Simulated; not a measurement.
# C2H6FNO2: results and run times by method

C2H6FNO2 has 12 atoms, and is taken here with a charge of +1 and with spin multiplicity 2. A run at the r²SCAN0/def2-TZVPP level (270 basis functions) finished in 9.5 s, on 4 threads of an Arm Neoverse V2. Every run below took under ten seconds.

Neighbour distances include: C–F 1.38 Å, C–O 1.37 to 1.40 Å, C–N 1.43 Å, C–C 1.52 Å. Single points, run with an electronic-structure code. Each one ran with 4 threads of an Arm Neoverse V2.
- revPBE0-D3(BJ) (6-31G*, 96 functions; restricted open-shell): 2.2 s; energy −384.32771 hartree
- r²SCAN0 (def2-TZVPP, 270 functions; unrestricted; no search from other starts; also forces): 9.5 s; energy −384.43130 hartree

No ratio is drawn from the two times, since the runs differ in settings.

The r²SCAN0/def2-TZVPP run was launched with `dft run in.yaml --threads 4 --pin off --events-out ev --progress --plain --max-ram 10444MiB`.

Each time is the wall time of a single run on a host shared with other jobs, which makes it rough. The times of the program are those of a development build of December 2026. Unless noted, its times include a search for a lower state from other starts. Results belong to these settings; their convergence is not shown here.
